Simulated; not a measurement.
# Timings for MgSiNH2Br: HF and r²SCAN

MgSiNH2Br has 6 atoms, and is taken here as neutral and with spin multiplicity 1. A run at the r²SCAN-D4/def2-SVP level (92 basis functions) needed 4.2 s, on 2 threads of an Intel Xeon at 2.5 GHz (Skylake/Cascade Lake). Every run below took under ten seconds.

Neighbour distances include: Mg–Br 2.46 Å, Mg–Si 2.96 Å, Si–N 1.57 Å, Mg–N 2.22 Å. Single points, computed with an electronic-structure code. Each one ran with 2 threads of an Intel Xeon at 2.5 GHz (Skylake/Cascade Lake).
- r²SCAN-D4 (def2-SVP, 92 functions; no search from other starts): 4.2 s; energy −3119.05309 hartree
- HF (STO-3G, 43 functions): 1.4 s; energy −3082.21997 hartree

No ratio is drawn from the two times, since the runs differ in settings.

The r²SCAN-D4/def2-SVP run was launched with `dft run input.yaml --threads 2 --pin off --max-ram 4350MiB --events-out events.jsonl --progress --plain --runs-dir runs`.

Each time is the wall time of a single run on a host shared with other jobs, which makes it rough. The program was a development build of December 2026, and later builds may differ in speed. Unless noted, its times include a search for a lower state from other starts. The results hold for the settings shown, and need not be converged.
